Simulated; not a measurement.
# Cu4S4 at 5 levels of theory: results, times and hardware

Cu4S4 has 8 atoms, and is taken here as neutral and with spin multiplicity 1. A run at the PBE-QIDH/def2-TZVP level (328 basis functions) took 59 s, on 4 threads of an Arm Neoverse V2, building on an earlier run. Every run below took under five minutes.

Neighbour distances: Cu–Cu 2.43 to 2.75 Å, Cu–S 2.18 to 2.30 Å, S–S 2.07 Å. Single points, run with an electronic-structure code. Settings: def2-TZVP (328 functions); no search from other starts; started from an earlier run. Each one ran with 4 threads of an Arm Neoverse V2.
- BLYP-D4: 13 s; energy −8155.63655 hartree, HOMO–LUMO gap 0.01 eV
- PBE-D4 (also forces): 13 s; energy −8153.60421 hartree, HOMO–LUMO gap 0.00 eV, dipole 0.30 D
- r²SCAN-D4: 34 s; energy −8155.07204 hartree, HOMO–LUMO gap 0.02 eV
- PBE0-D4: 38 s; energy −8153.64825 hartree, HOMO–LUMO gap 0.97 eV
- PBE-QIDH (56 frozen orbitals): 59 s; energy −8152.14745 hartree

No ratio to PBE-D4 is drawn for r²SCAN-D4, PBE0-D4 or PBE-QIDH, since the runs differ in settings.

The PBE-QIDH run was launched with `dft run in.yaml --threads 4 --pin off --events-out ev --progress --plain --max-ram 4787MiB`.

Each time is the wall time of a single run on a host shared with other jobs, which makes it rough. The times of the program are those of a development build of December 2026. Results belong to these settings; their convergence is not shown here.
